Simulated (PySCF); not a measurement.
# How long does PBE0 take for C2H11GeNSi?

C2H11GeNSi (SMILES CN(C)[SiH2][GeH3]) has 16 atoms, and is taken here as neutral and with spin multiplicity 1. An NMR calculation at the PBE0/pcSseg-1 level (171 basis functions) needed 20 s in PySCF, on 1 thread of an Arm Neoverse V1.

Neighbour distances include: Ge–Si 2.38 Å, Si–N 1.74 Å, C–N 1.44 Å, Ge–H 1.54 Å. NMR calculations, computed with PySCF 2.14.0 (with in-house routines). Settings: density fitting. Each run used 1 thread of an Arm Neoverse V1.
- KT3 (pcSseg-2, 368 functions): 88 s; mean C shielding 137.6 ppm, mean H shielding 28.05 ppm, HOMO–LUMO gap 4.48 eV
- PBE0 (pcSseg-1, 171 functions; continuum solvent, dimethylsulfoxide): 20 s; mean C shielding 143.1 ppm, mean H shielding 28.01 ppm, HOMO–LUMO gap 6.55 eV

No ratio is drawn from the two times, since the runs differ in settings.

Each time is the wall time of a single run on a shared host, where other jobs can slow it. The results hold for the settings shown, and need not be converged.
